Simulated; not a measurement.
# How long does RPA@PBE take for Hg5?

Hg5 has 5 atoms, and is taken here with a charge of +1 and with spin multiplicity 2. A run at the RPA@PBE/def2-TZVP level (215 basis functions) needed 18 s, on 4 threads of an Arm Neoverse V2, building on an earlier run. Every run below took under a minute.

Neighbour distances: Hg–Hg 3.00 to 3.29 Å. Single points, computed with an electronic-structure code. Settings: def2-TZVP (215 functions); unrestricted; no search from other starts; core potential; started from an earlier run. Hardware for each run: 4 threads of an Arm Neoverse V2.

| Method | Energy (hartree) | Correlation energy (hartree) | Wall time | Notes |
| --- | --- | --- | --- | --- |
| BLYP | −767.25401 | – | 8.0 s |  |
| PBE | −767.52153 | – | 7.5 s | also forces |
| r²SCAN | −767.66826 | – | 14 s |  |
| B3LYP | −767.61719 | – | 10 s |  |
| PBE0 | −767.31298 | – | 11 s |  |
| B2PLYP | −766.37375 | – | 19 s | no frozen orbitals |
| MP2 | −764.74528 | −2.23609 | 12 s | no frozen orbitals |
| RPA@PBE | −765.19968 | −2.78377 | 18 s | no frozen orbitals |

No ratio to PBE is drawn for the higher levels, since the runs differ in settings.

The RPA@PBE run was launched with `dft run in.yaml --threads 4 --pin off --events-out ev --progress --plain --max-ram 4787MiB`.

Each time is the wall time of a single run on a host shared with other jobs, which makes it rough. The times of the program are those of a development build of December 2026. Results belong to these settings; their convergence is not shown here.
